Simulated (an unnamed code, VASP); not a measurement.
# Hg2SnTe4: results and run times by method

The system is a crystal of composition Hg2SnTe4. A relaxation of cell and atoms at the r²SCAN+rVV10 level (7 atoms, 4×6×4 k mesh) finished in 3.2 min in the unnamed code, on 4 threads of an Arm Neoverse V1.

Starting cell: 7 atoms, space group P2/m, edges of 7.230, 4.168 and 7.316 Å, angles of 90°, 111° and 90°, 29.40 Å³ per atom. Relaxation of cell and atoms, computed with the unnamed code. Further output: fields on a grid. Settings: plane waves to 500 eV with PAW; a 4×6×4 k mesh; no spin polarisation. r²SCAN+rVV10 took 3.2 min on 4 threads of an Arm Neoverse V1. Result: relaxed volume 30.17 Å³/atom, no gap.

The cell is the same as at the start above. Single point with forces and stress, run with VASP 6.6.1. Settings: plane waves to 500 eV with PAW (Hg, Sn_d, Te); a 4×6×4 k mesh; no spin polarisation; PBEsol. Result: no gap, pressure 0.1 GPa, largest force 0.033 eV/Å.

The r²SCAN+rVV10 run was launched with `dft run input.yaml --threads 4 --pin off --max-ram 4608MiB --backend cpu --events-out ev --progress --plain --runs-dir out`.

Times are wall-clock times, each measured once on a shared host, where other jobs can slow it. The times of the unnamed code are those of a development build of December 2026. Results belong to these settings; their convergence is not shown here.
